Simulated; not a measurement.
# Timings for BaMgF4: PBE and r²SCAN

The system is a crystal of composition BaMgF4. A run at the r²SCAN level (6 atoms, 6×6×4 k mesh) finished in 29 s, on 1 thread of an Intel Xeon 6975P-C (Granite Rapids). Every run below took under five minutes.

Cell: 6 atoms, space group Cm, edges of 5.155, 5.155 and 6.292 Å, angles of 113°, 113° and 46.2°, 18.21 Å³ per atom. Single points with forces and stress, computed with an electronic-structure code. Settings: a 6×6×4 k mesh; no spin polarisation. Each run used 1 thread of an Intel Xeon 6975P-C (Granite Rapids).
- PBE (plane waves to 420 eV with PAW; also bands on a path, DOS, Bader charges and populations): 2.0 min; gap 6.14 eV, pressure 0.0 GPa, largest force 0.001 eV/Å
- r²SCAN (plane waves to 500 eV with PAW): 29 s; gap 6.84 eV, pressure −2.0 GPa, largest force 0.194 eV/Å

No cost ratio is given, since the runs differ in settings.

The r²SCAN run was launched with `dft run input.yaml --threads 1 --pin off --max-ram 2560MiB --backend cpu --events-out ev --progress --plain --runs-dir out`.

Each time is the wall time of a single run on a host shared with other jobs, which makes it rough. The program was a development build of December 2026, and later builds may differ in speed. Gaps are read on the k mesh, which can miss the band edges. The results hold for the settings shown, and need not be converged.
